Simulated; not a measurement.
# What PBE and HSE06 cost for Ga12O16

The system is a supercell of composition Ga12O16 with a charge of +1 per cell. A run at the HSE06 level (28 atoms, 1×1×1 shifted k mesh) needed 38 s, on one NVIDIA H100 GPU and 2 threads of an AMD EPYC 7R13 (Zen 3), building on an earlier run. Every run below took under a minute.

Cell: 28 atoms, edges of 9.250, 5.877 and 6.416 Å, angles of 103.3°, 103.9° and 90°, 11.75 Å³ per atom. Single points with forces, computed with an electronic-structure code. Settings: a 1×1×1 shifted k mesh; spin-polarised; total moment held. Each run used one NVIDIA H100 GPU and 2 threads of an AMD EPYC 7R13 (Zen 3).
- PBE (plane waves to 550 eV with PAW (an earlier set)): 4.2 s; gap 0.55 eV, largest force 0.016 eV/Å, net moment 1.00 μB
- r²SCAN (plane waves to 500 eV with PAW (an earlier set)): 4.0 s; gap 0.91 eV, largest force 0.399 eV/Å, net moment 1.00 μB
- HSE06 (plane waves to 420 eV with PAW (an earlier set); started from an earlier run; also populations, field gradients and analysis of states): 38 s; gap 1.50 eV, largest force 0.501 eV/Å, net moment 1.00 μB

No ratio to PBE is drawn for r²SCAN or HSE06, since the runs differ in settings. At one k point in this cell, the results of HSE06 may be off.

Times are wall-clock times, each measured once on a shared host, where other jobs can slow it. Other jobs may have used the GPU too. The times of the program are those of a development build of December 2026. With spin, its times can include a search for a lower state. Gaps lie between the cell's highest filled and lowest empty level on the k mesh. The 1×1×1 mesh is coarse, and a denser one would cost more. The results hold for the settings shown, and need not be converged.
